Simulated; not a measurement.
BH3SO2: results and run times by method

BH3SO2 has 7 atoms, and is taken here as neutral and with spin multiplicity 1. A run at the CCSD(T)/def2-TZVPP level (177 basis functions) needed 54 s, on 2 threads of an Arm Neoverse V1. Every run below took under a minute.

Neighbour distances include: S–O 1.66 Å, B–O 1.20 Å, S–H 1.35 Å, O–H 0.96 Å. No bond of normal length joins H2SO and BHO, which come within 2.75 Å. Single points, run with an electronic-structure code. Settings: def2-TZVPP (177 functions). Hardware for each run: 2 threads of an Arm Neoverse V1.

Method     Energy (hartree)  Correlation energy (hartree)  HOMO–LUMO gap (eV)  Wall time  Notes
PBE-D4     −575.02316        –                             –                   1.8 s
r²SCAN-D4  −575.26800        –                             –                   3.9 s
B3LYP-D4   −575.42230        –                             –                   2.6 s
PBE0-D4    −575.05111        –                             6.45                2.2 s
ωB97M-V    −575.31172        –                             –                   8.0 s
CCSD(T)    −574.59326        −0.81294                      –                   54 s       8 frozen orbitals

With matching settings and hardware, r²SCAN-D4 took about 2.1 times as long as PBE-D4, ωB97M-V about 4.5 times and CCSD(T) about 30 times.

The CCSD(T) run was launched with:
    dft run in.yaml --threads 2 --pin off --events-out ev --progress --plain --max-ram 4352MiB

Each time is the wall time of a single run on a shared host, where other jobs can slow it. The program was a development build of December 2026, and later builds may differ in speed. Unless noted, its times include a search for a lower state from other starts. Results belong to these settings; their convergence is not shown here.
